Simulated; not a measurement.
Mg3ZnS4 at 2 levels of theory: results, times and hardware

The system is a periodic cell of composition Mg3ZnS4. A run at the HSE06 level (64 atoms, 1×1×1 shifted k mesh) took 64 s, on one NVIDIA H100 GPU and 4 threads of an AMD EPYC 7R13 (Zen 3). Every run below took under five minutes.

Cell: 64 atoms, space group P1, edges of 11.155 Å, angles of 90°, 21.69 Å³ per atom. Single point with forces, populations and analysis of states, run with an electronic-structure code. Settings: plane waves to 420 eV with PAW; a 1×1×1 shifted k mesh; no spin polarisation; symmetry off. HSE06 took 64 s on one NVIDIA H100 GPU and 4 threads of an AMD EPYC 7R13 (Zen 3). Result: gap 4.94 eV, largest force 0.230 eV/Å.

Starting cell: 64 atoms, space group P1, edges of 11.155 Å, angles of 90°, 21.69 Å³ per atom. Its atoms' positions may differ from those above. Relaxation of the atoms and part of the cell, run with an electronic-structure code. Further output: populations. Settings: plane waves to 420 eV with PAW; a 1×1×1 shifted k mesh; no spin polarisation; symmetry off. PBEsol took 33 s on one NVIDIA H100 GPU and 4 threads of an AMD EPYC 7R13 (Zen 3). Result: relaxed volume 21.69 Å³/atom, gap 3.65 eV.

The HSE06 run was launched with:
    dft run in.yaml --threads 4 --pin off --max-ram 61750MiB --runs-dir r --events-out ev --progress --plain --backend cuda --devices 0, --max-vram 37GiB

Times are wall-clock times, each measured once on a host shared with other jobs, which makes it rough. Other jobs may have used the GPU too. The program was a development build of December 2026, and later builds may differ in speed. Gaps are read on the k mesh, which can miss the band edges. The results hold for the settings shown, and need not be converged.
